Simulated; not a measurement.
# The cost of calculations on C24H8MnN9

C24H8MnN9 has 42 atoms, and is taken here with a charge of +1 and with spin multiplicity 2. A run at the HSE06-D4/def2-SVP level (533 basis functions) needed 10 s, on one NVIDIA H100 GPU and 2 threads of an AMD EPYC 7R13 (Zen 3), building on an earlier run. Every run below took under a minute.

Neighbour distances: Mn–N 1.48 to 2.03 Å, C–N 1.17 to 1.37 Å, C–C 1.36 to 1.44 Å, C–H 1.09 Å. Single points, run with an electronic-structure code. Settings: def2-SVP (533 functions); unrestricted; no search from other starts; density fitting; started from an earlier run. Each run used one NVIDIA H100 GPU and 2 threads of an AMD EPYC 7R13 (Zen 3).

| Method | Energy (hartree) | Wall time |
| --- | --- | --- |
| PBE-D4 | −2559.94375 | 11 s |
| r²SCAN-D4 | −2560.93518 | 14 s |
| BHLYP-D4 | −2560.79319 | 9.0 s |
| HSE06-D4 | −2559.80968 | 10 s |
| r²SCAN0-D4 | −2560.62438 | 13 s |

No ratio to PBE-D4 is drawn for the higher levels, because of a start from an earlier run. ⟨S²⟩ of the unrestricted determinant reaches 1.59, against 0.75 for a pure spin state.

The HSE06-D4 run was launched with `dft run in.yaml --threads 2 --pin off --events-out ev --progress --plain --max-ram 31744MiB --backend cuda --devices 0, --max-vram 18GiB`.

Times are wall-clock times, each measured once on a host shared with other jobs, which makes it rough. Other jobs may have used the GPU too. The program was a development build of December 2026, and later builds may differ in speed. The results hold for the settings shown, and need not be converged.
